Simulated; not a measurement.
# How long does HSE06 take for Hf19O36Cl4?

The system is a slab of composition Hf19O36Cl4. A run at the HSE06-D3(BJ) level (59 atoms, 1×1×1 k mesh) needed 21 s, on one NVIDIA H100 GPU and 5 threads of an AMD EPYC 7R13 (Zen 3). Every run below took under a minute.

Cell: 59 atoms, edges of 10.776, 10.776 and 19.899 Å, angles of 90°, 90° and 60°. Single points, computed with an electronic-structure code. Settings: a 1×1×1 k mesh; no spin polarisation. Each one ran with one NVIDIA H100 GPU and 5 threads of an AMD EPYC 7R13 (Zen 3).

| Method | Basis | Gap (eV) | Largest force (eV/Å) | Wall time | Notes |
| --- | --- | --- | --- | --- | --- |
| PBE-D3(BJ) | PAW, 420 eV | 4.15 | 1.093 | 4.5 s | also forces |
| r²SCAN+rVV10 | PAW, 500 eV | 4.62 | 1.252 | 18 s | also forces |
| HSE06-D3(BJ) | PAW, 420 eV | 5.72 | – | 21 s |  |

No ratio to PBE-D3(BJ) is drawn for r²SCAN+rVV10 or HSE06-D3(BJ), since the runs differ in settings. From PBE-D3(BJ) to HSE06-D3(BJ) the gap goes from 4.15 to 5.72 eV. The forces show that the atoms are well away from equilibrium.

Times are wall-clock times, each measured once on a host shared with other jobs, which makes it rough. Other jobs may have used the GPU too. The program was a development build of December 2026, and later builds may differ in speed. Gaps lie between the cell's highest filled and lowest empty level on the k mesh. The results hold for the settings shown, and need not be converged.
